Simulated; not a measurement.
# How long does CCSD(T) take for C4H12AlNO?

C4H12AlNO (SMILES C[O][Al]([CH3])[N](C)C) has 19 atoms, and is taken here as neutral and with spin multiplicity 1. A run at the CCSD(T)/def2-SVP level (162 basis functions) needed 58 s, on 4 threads of an Arm Neoverse V1. Every run below took under a minute.

Neighbour distances include: Al–O 1.70 Å, Al–N 1.79 Å, Al–C 1.95 Å, C–O 1.39 Å. Single points, run with an electronic-structure code. Each one ran with 4 threads of an Arm Neoverse V1.

| Method | Basis | Energy (hartree) | Correlation energy (hartree) | Wall time | Notes |
| --- | --- | --- | --- | --- | --- |
| MP2 | def2-TZVPP (396 functions) | −531.11783 | −1.23404 | 12 s | 11 frozen orbitals |
| CCSD(T) | def2-SVP (162 functions) | −530.57080 | −1.10033 | 58 s | 11 frozen orbitals |

No ratio is drawn from the two times, since the runs differ in settings.

Another geometry was used too. Neighbour distances include: Al–O 1.65 Å, Al–N 1.81 Å, Al–C 1.99 Å, C–O 1.39 Å. Single point, computed with an electronic-structure code. Settings: def2-SVP (162 functions); no search from other starts. r²SCAN-D4 took 2.7 s on 4 threads of an Arm Neoverse V1. Result: energy −531.63258 hartree.

The CCSD(T)/def2-SVP run was launched with `dft run input.yaml --threads 4 --pin off --max-ram 7830MiB --events-out events.jsonl --progress --plain --runs-dir runs`.

Each time is the wall time of a single run on a host shared with other jobs, which makes it rough. The times of the program are those of a development build of December 2026. Unless noted, its times include a search for a lower state from other starts. The results hold for the settings shown, and need not be converged.
